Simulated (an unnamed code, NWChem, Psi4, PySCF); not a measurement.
# Timings for GeTe: PBE, full CI and more

GeTe (SMILES [Ge][Te]) has 2 atoms, and is taken here as neutral and with spin multiplicity 3, which need not be its ground state. A run at the full CI/STO-3G level (45 basis functions) finished in 12 s in the unnamed code, on 1 thread of an Arm Neoverse V1.

Neighbour distances: Ge–Te 2.34 Å. Single points, run with the unnamed code. Settings: unrestricted. Each one ran with 1 thread of an Arm Neoverse V1.

| Method | Basis | Energy (hartree) | Correlation energy (hartree) | Wall time | Notes |
| --- | --- | --- | --- | --- | --- |
| PBE | def2-TZVP (98 functions) | −2344.65658 | – | 37 s | core potential |
| revPBE | def2-TZVP (98 functions) | −2344.86403 | – | 38 s | core potential |
| r²SCAN | def2-TZVP (98 functions) | −2345.07126 | – | 1.7 min | core potential |
| HF | def2-TZVP (98 functions) | −2342.35044 | – | 23 s | core potential |
| B3LYP | def2-TZVP (98 functions) | −2345.11099 | – | 54 s | core potential |
| PBE0 | def2-TZVP (98 functions) | −2344.72649 | – | 39 s | core potential |
| ωB97M-V | def2-TZVP (98 functions) | −2344.83640 | – | 3.5 min | core potential |
| B2PLYP | def2-TZVP (98 functions) | −2344.43130 | – | 40 s | 13 frozen orbitals; core potential |
| MP2 | def2-TZVP (98 functions) | −2342.98774 | −0.63730 | 32 s | 13 frozen orbitals; core potential |
| RPA@PBE | def2-TZVP (98 functions) | −2343.18599 | −0.87149 | 64 s | 13 frozen orbitals; core potential |
| CCSD(T) | def2-TZVP (98 functions) | −2342.99019 | −0.63975 | 77 s | 13 frozen orbitals; core potential |
| full CI | STO-3G (45 functions) | −8598.86579 | – | 12 s | 27 frozen orbitals |

No ratio to PBE/def2-TZVP is drawn for the higher levels, because of different settings or searches for a lower state. MP2/def2-TZVP gives 100 % of the correlation energy of CCSD(T)/def2-TZVP.

The geometry is the same as above. Single points, computed with PySCF 2.14.0. Settings: unrestricted. Each run used 1 thread of an Arm Neoverse V2.

| Method | Basis | Energy (hartree) | Correlation energy (hartree) | Dipole (D) | Notes |
| --- | --- | --- | --- | --- | --- |
| PBE | def2-TZVP (98 functions) | −2344.65658 | – | 0.73 | core potential |
| r²SCAN | STO-3G (45 functions) | −8602.45463 | – | 1.93 |  |
| HF | STO-3G (45 functions) | −8598.81221 | – | 2.99 |  |
| B3LYP | STO-3G (45 functions) | −8602.17005 | – | 2.07 |  |
| B2PLYP | STO-3G (45 functions) | −8601.36933 | – | – | 27 frozen orbitals |
| MP2 | STO-3G (45 functions) | −8598.83691 | −0.02471 | – | 27 frozen orbitals |
| CISD | STO-3G (45 functions) | −8598.85916 | −0.04695 | – | 27 frozen orbitals |
| CCSD(T) | STO-3G (45 functions) | −8598.86251 | −0.05030 | – | 27 frozen orbitals |
| CCSDT | STO-3G (45 functions) | −8598.86373 | −0.05153 | – | 27 frozen orbitals |

⟨S²⟩ of the unrestricted determinant reaches 2.52, against 2.00 for a pure spin state. CCSDT/STO-3G lies 1.22 millihartree below CCSD(T)/STO-3G. The T1 diagnostic reaches 0.050, so coupled cluster is less dependable here than usual.

The geometry is the same as above. Single points, computed with Psi4 1.11. Settings: def2-TZVP (98 functions); unrestricted; core potential.

| Method | Energy (hartree) | Correlation energy (hartree) | Dipole (D) | Hardware | Notes |
| --- | --- | --- | --- | --- | --- |
| PBE | −2344.65658 | – | 0.73 | 1 thread, AMD EPYC 7R43 (Zen 3) | also forces |
| r²SCAN | −2345.07133 | – | 0.82 | 1 thread, Intel Xeon Platinum 8488C (Sapphire Rapids) |  |
| HF | −2342.33609 | – | 0.22 | 1 thread, Intel Xeon 6975P-C (Granite Rapids) | also forces |
| PBE0 | −2344.72649 | – | 0.64 | 1 thread, Intel Xeon Platinum 8488C (Sapphire Rapids) | also forces |
| B2PLYP | −2344.41872 | – | – | 1 thread, Intel Xeon 6975P-C (Granite Rapids) | 13 frozen orbitals; density fitting for correlation |
| MP2 | −2342.97370 | −0.63761 | – | 1 thread, Intel Xeon 6975P-C (Granite Rapids) | 13 frozen orbitals |
| MP3 | −2342.94396 | −0.60790 | – | 1 thread, Intel Xeon Platinum 8488C (Sapphire Rapids) | 13 frozen orbitals |
| CCSD | −2342.95891 | −0.62285 | – | 1 thread, Intel Xeon 6975P-C (Granite Rapids) | 13 frozen orbitals |

No ratio to PBE is drawn for the higher levels, since the runs differ in hardware and settings.

The geometry is the same as above. Single points, computed with NWChem 7.3.0. Settings: def2-TZVP (98 functions); unrestricted; core potential.

| Method | Energy (hartree) | Correlation energy (hartree) | Dipole (D) | Hardware | Notes |
| --- | --- | --- | --- | --- | --- |
| PBE | −2344.64321 | – | – | 1 thread, Intel Xeon Platinum 8559C (Emerald Rapids) |  |
| r²SCAN | −2345.07125 | – | 0.82 | 1 thread, Intel Xeon Platinum 8559C (Emerald Rapids) |  |
| HF | −2342.32913 | – | 1.78 | 1 thread, AMD EPYC 9R45 (Zen 5) |  |
| B3LYP | −2345.10035 | – | 0.86 | 1 thread, Intel Xeon Platinum 8559C (Emerald Rapids) |  |
| B2PLYP | −2344.42251 | – | – | 1 thread, Intel Xeon Platinum 8559C (Emerald Rapids) | 13 frozen orbitals |
| MP2 | −2342.98199 | −0.65287 | – | 1 thread, AMD EPYC 9R45 (Zen 5) | 13 frozen orbitals |

The full CI/STO-3G run was launched with `dft run in.yaml --threads 1 --pin off --max-ram 2610MiB --events-out events.jsonl --progress --plain --runs-dir runs`.

Times are wall-clock times, each measured once on a host shared with other jobs, which makes it rough. The unnamed code was a development build of December 2026, and later builds may differ in speed. Unless noted, its times include a search for a lower state from other starts. Results belong to these settings; their convergence is not shown here.
